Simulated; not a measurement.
How long does CCSD(T) take for CH3AlO?

CH3AlO has 6 atoms, and is taken here as neutral and with spin multiplicity 1. A run at the CCSD(T)/def2-TZVPP level (146 basis functions) needed 11 s, on 2 threads of an Arm Neoverse V2. Every run below took under a minute.

Neighbour distances include: Al–O 1.95 Å, Al–C 1.94 Å, C–O 1.25 Å, Al–H 1.58 Å. Single points, computed with an electronic-structure code. Each run used 2 threads of an Arm Neoverse V2.

Method      Basis                       Energy (hartree)  Correlation energy (hartree)  HOMO–LUMO gap (eV)  Dipole (D)  Wall time  Notes
LDA         def2-TZVPP (146 functions)  −355.60166        –                             2.64                –           0.70 s
BLYP-D4     def2-TZVPP (146 functions)  −357.56031        –                             2.86                –           1.1 s
B97M-V      def2-TZVPP (146 functions)  −357.49964        –                             3.54                –           5.5 s
r²SCAN-D4   def2-TZVPP (146 functions)  −357.48472        –                             3.29                1.61        2.7 s      also forces
HF          cc-pVTZ (136 functions)     −356.41124        –                             –                   –           1.1 s      unrestricted; density fitting
HSE06-D4    def2-TZVPP (146 functions)  −357.31679        –                             4.62                –           1.6 s
PBE0-D4     def2-TZVPP (146 functions)  −357.32879        –                             5.42                –           1.4 s
r²SCANh-D4  def2-TZVPP (146 functions)  −357.47514        –                             4.27                –           2.8 s
B2PLYP      def2-TZVPP (146 functions)  −357.37507        –                             –                   –           2.3 s      7 frozen orbitals
MP2         def2-QZVPP (274 functions)  −356.92815        −0.50079                      –                   –           6.0 s      7 frozen orbitals
RPA@PBE     def2-TZVPP (146 functions)  −357.15717        −0.78250                      –                   –           1.9 s      7 frozen orbitals
CCSD(T)     def2-TZVPP (146 functions)  −356.92403        −0.50949                      –                   –           11 s       7 frozen orbitals

With matching settings and hardware, B2PLYP/def2-TZVPP took about 2.1 times as long as BLYP-D4/def2-TZVPP, RPA@PBE/def2-TZVPP about 1.8 times and CCSD(T)/def2-TZVPP about 9.6 times. No ratio to BLYP-D4/def2-TZVPP is drawn for r²SCAN-D4/def2-TZVPP or MP2/def2-QZVPP, since the runs differ in settings.

The CCSD(T)/def2-TZVPP run was launched with:
    dft run in.yaml --threads 2 --pin off --events-out ev --progress --plain --max-ram 4352MiB

Times are wall-clock times, each measured once on a shared host, where other jobs can slow it. The program was a development build of December 2026, and later builds may differ in speed. Unless noted, its times include a search for a lower state from other starts. Results belong to these settings; their convergence is not shown here.
